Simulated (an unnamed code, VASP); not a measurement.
# What r²SCAN cost for Ga2AlP3

The system is a crystal of composition Ga2AlP3. A relaxation of cell and atoms at the r²SCAN+rVV10 level (6 atoms, 8×8×8 k mesh) took 1.9 min in the unnamed code, on 2 threads of an Arm Neoverse V2.

Starting cell: 6 atoms, space group Immm, edges of 6.277 Å, angles of 147.3°, 132.3° and 59°, 16.34 Å³ per atom. Relaxation of cell and atoms, run with the unnamed code. Settings: plane waves to 500 eV with PAW; an 8×8×8 k mesh; no spin polarisation. r²SCAN+rVV10 took 1.9 min on 2 threads of an Arm Neoverse V2. Result: relaxed volume 16.46 Å³/atom, no gap.

The cell is the same as at the start above. Single point with forces and stress, computed with VASP 6.6.1. Settings: plane waves to 520 eV with PAW (Al, Ga_d, P); a 6×6×6 k mesh; no spin polarisation; PBEsol. Result: no gap, pressure 0.1 GPa.

The r²SCAN+rVV10 run was launched with `dft run input.yaml --threads 2 --pin off --max-ram 2211MiB --backend cpu --events-out ev --progress --plain --runs-dir out`.

Times are wall-clock times, each measured once on a shared host, where other jobs can slow it. The times of the unnamed code are those of a development build of December 2026. Results belong to these settings; their convergence is not shown here.
